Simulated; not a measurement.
# What PBE and CCSD(T) cost for B2Si

B2Si has 3 atoms, and is taken here as neutral and with spin multiplicity 5, which need not be its ground state. A run at the CCSD(T)/def2-TZVPP level (104 basis functions) finished in 2.6 s, on 2 threads of an Arm Neoverse V2, building on an earlier run. Every run below took under ten seconds.

Neighbour distances: B–Si 1.99 Å, B–B 1.78 Å. Single points, run with an electronic-structure code. Settings: unrestricted; no search from other starts. Hardware for each run: 2 threads of an Arm Neoverse V2.

| Method | Basis | Energy (hartree) | Correlation energy (hartree) | Wall time | Notes |
| --- | --- | --- | --- | --- | --- |
| PBE-D4 | def2-TZVP (99 functions) | −338.70651 | – | 1.1 s | started from an earlier run |
| r²SCAN-D4 | def2-TZVP (99 functions) | −338.87452 | – | 2.2 s | started from an earlier run |
| HF | 6-31G (31 functions) | −337.99993 | – | 0.15 s |  |
| B3LYP-D4 | def2-TZVP (99 functions) | −338.95047 | – | 1.1 s | started from an earlier run |
| r²SCAN0-D4 | def2-TZVP (99 functions) | −338.86595 | – | 2.9 s | started from an earlier run |
| ωB97M-V | def2-TZVP (99 functions) | −338.88105 | – | 3.4 s | started from an earlier run |
| MP2 | def2-TZVP (99 functions) | −338.29093 | −0.21327 | 0.50 s | 7 frozen orbitals; started from an earlier run |
| RPA@PBE | def2-TZVP (99 functions) | −338.48224 | −0.43199 | 1.4 s | 7 frozen orbitals; started from an earlier run |
| CCSD(T) | def2-TZVPP (104 functions) | −338.34088 | −0.26318 | 2.6 s | 7 frozen orbitals; started from an earlier run |

No ratio to PBE-D4/def2-TZVP is drawn for the higher levels, because of different settings or a start from an earlier run.

The CCSD(T)/def2-TZVPP run was launched with `dft run in.yaml --threads 2 --pin off --events-out ev --progress --plain --max-ram 4352MiB`.

Times are wall-clock times, each measured once on a host shared with other jobs, which makes it rough. The times of the program are those of a development build of December 2026. The results hold for the settings shown, and need not be converged.
